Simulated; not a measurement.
Zr3Al: results and run times by method

The system is a crystal of composition Zr3Al. A relaxation of cell and atoms at the r²SCAN level (4 atoms, 10×10×10 k mesh) needed 58 s, on 1 thread of an AMD EPYC 7R43 (Zen 3). Every run below took under a minute.

Starting cell: 4 atoms, space group Pm-3m, edges of 4.392 Å, angles of 90°, 21.18 Å³ per atom. Relaxations of cell and atoms, computed with an electronic-structure code. Settings: a 10×10×10 k mesh; no spin polarisation.

Method  Basis        Relaxed volume (Å³/atom)  Gap (eV)  Wall time  Hardware                          Notes
PBE     PAW, 420 eV  21.01                     none      4.5 s      4 threads, Intel Xeon at 2.3 GHz
r²SCAN  PAW, 500 eV  20.96                     none      58 s       1 thread, AMD EPYC 7R43 (Zen 3)   also fields on a grid

No cost ratio is given, since the runs differ in hardware and settings.

The r²SCAN run was launched with:
    dft run input.yaml --threads 1 --pin off --max-ram 2560MiB --backend cpu --events-out ev --progress --plain --runs-dir out

Times are wall-clock times, each measured once on a host shared with other jobs, which makes it rough. The times of the program are those of a development build of December 2026. The results hold for the settings shown, and need not be converged.
